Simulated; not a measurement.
Timings for C3H11GeN: r²SCAN, CCSD(T) and more

C3H11GeN (SMILES NCC[CH2][GeH3]) has 16 atoms, and is taken here as neutral and with spin multiplicity 1. A run at the CCSD(T)/def2-SVP level (143 basis functions) took 18 s, on 2 threads of an Intel Xeon 6975P-C (Granite Rapids). Every run below took under a minute.

Neighbour distances include: Ge–C 1.97 Å, C–N 1.46 Å, C–C 1.53 to 1.54 Å, Ge–H 1.54 to 1.55 Å. Single points, run with an electronic-structure code. Each run used 2 threads of an Intel Xeon 6975P-C (Granite Rapids).

Method   Basis                       Energy (hartree)  Correlation energy (hartree)  Wall time  Notes
MP2      def2-TZVPP (326 functions)  −2250.88920       −1.01359                      9.0 s      13 frozen orbitals
CCSD(T)  def2-SVP (143 functions)    −2250.35075       −0.93256                      18 s       13 frozen orbitals

No ratio is drawn from the two times, since the runs differ in settings.

Another geometry was used too. Neighbour distances include: Ge–C 1.97 Å, C–N 1.45 Å, C–C 1.53 to 1.54 Å, Ge–H 1.49 to 1.50 Å. Single point, run with an electronic-structure code. Settings: def2-SVP (143 functions); no search from other starts. r²SCAN-D4 took 1.6 s on 2 threads of an Intel Xeon 6975P-C (Granite Rapids). Result: energy −2252.17190 hartree, HOMO–LUMO gap 6.14 eV.

The CCSD(T)/def2-SVP run was launched with:
    dft run input.yaml --threads 2 --pin off --max-ram 5220MiB --events-out events.jsonl --progress --plain --runs-dir runs

Times are wall-clock times, each measured once on a shared host, where other jobs can slow it. The program was a development build of December 2026, and later builds may differ in speed. Unless noted, its times include a search for a lower state from other starts. The results hold for the settings shown, and need not be converged.
